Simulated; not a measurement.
# How long does r²SCAN take for C6H6ClNO?

C6H6ClNO (SMILES COc1cncc(Cl)c1) has 15 atoms, and is taken here as neutral and with spin multiplicity 1. A run at the r²SCAN-D4/def2-SVP level (160 basis functions) finished in 6.0 s, on 2 threads of an Arm Neoverse V1. Every run below took under ten seconds.

Neighbour distances include: C–Cl 1.73 Å, C–O 1.35 to 1.41 Å, C–N 1.31 to 1.32 Å, C–C 1.39 to 1.40 Å. Single points, computed with an electronic-structure code. Each one ran with 2 threads of an Arm Neoverse V1.
- r²SCAN-D4 (def2-SVP, 160 functions; no search from other starts): 6.0 s; energy −821.76537 hartree, HOMO–LUMO gap 4.39 eV
- HF (STO-3G, 55 functions): 0.49 s; energy −810.05206 hartree

No ratio is drawn from the two times, since the runs differ in settings.

The r²SCAN-D4/def2-SVP run was launched with `dft run input.yaml --threads 2 --pin off --max-ram 5220MiB --events-out events.jsonl --progress --plain --runs-dir runs`.

Times are wall-clock times, each measured once on a host shared with other jobs, which makes it rough. The times of the program are those of a development build of December 2026. Unless noted, its times include a search for a lower state from other starts. The results hold for the settings shown, and need not be converged.
